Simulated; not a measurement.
# Ga2AlH at 12 levels of theory: results, times and hardware

Ga2AlH has 4 atoms, and is taken here as neutral and with spin multiplicity 3, which need not be its ground state. A run at the CCSDT(Q)/cc-pVDZ level (77 basis functions) finished in 2.1 min, on 1 thread of an Arm Neoverse V1.

Neighbour distances: Ga–Ga 2.79 Å, Ga–Al 2.64 Å, Ga–H 1.82 Å. Single points, computed with an electronic-structure code. Each one ran with 1 thread of an Arm Neoverse V1.

| Method | Basis | Energy (hartree) | Correlation energy (hartree) | Dipole (D) | Wall time | Notes |
| --- | --- | --- | --- | --- | --- | --- |
| BLYP | cc-pVDZ (77 functions) | −4092.77681 | – | – | 21 s | unrestricted |
| PBE | cc-pVDZ (77 functions) | −4091.90618 | – | – | 22 s | unrestricted |
| r²SCAN | cc-pVDZ (77 functions) | −4092.55758 | – | 1.85 | 47 s | unrestricted; also forces |
| HF | cc-pVDZ (77 functions) | −4088.87798 | – | – | 19 s | unrestricted |
| B3LYP | cc-pVDZ (77 functions) | −4092.74404 | – | – | 16 s | unrestricted |
| r²SCAN0 | cc-pVDZ (77 functions) | −4092.49975 | – | – | 28 s | unrestricted |
| ωB97M-V | cc-pVDZ (77 functions) | −4092.38663 | – | 1.70 | 58 s | unrestricted; also forces |
| B2PLYP | cc-pVDZ (77 functions) | −4091.65951 | – | – | 12 s | 33 frozen orbitals; unrestricted |
| MP2 | STO-3G (46 functions) | −4041.60917 | −0.12316 | – | 55 s | no frozen orbitals; restricted open-shell |
| RPA@PBE | cc-pVDZ (77 functions) | −4089.15579 | −0.32836 | – | 32 s | 33 frozen orbitals; unrestricted |
| CCSD(T) | cc-pVDZ (77 functions) | −4089.07443 | −0.20490 | – | 13 s | 33 frozen orbitals; restricted open-shell; no search from other starts; also forces |
| CCSDT(Q) | cc-pVDZ (77 functions) | −4089.07792 | −0.19994 | – | 2.1 min | 33 frozen orbitals; unrestricted |

No ratio to PBE/cc-pVDZ is drawn for the higher levels, because of different settings or searches for a lower state. The T1 diagnostic reaches 0.046, so coupled cluster is less dependable here than usual.

The CCSDT(Q)/cc-pVDZ run was launched with `dft run in.yaml --threads 1 --pin off --events-out ev --progress --plain --max-ram 2393MiB`.

Times are wall-clock times, each measured once on a shared host, where other jobs can slow it. The program was a development build of December 2026, and later builds may differ in speed. Unless noted, its times include a search for a lower state from other starts. The results hold for the settings shown, and need not be converged.
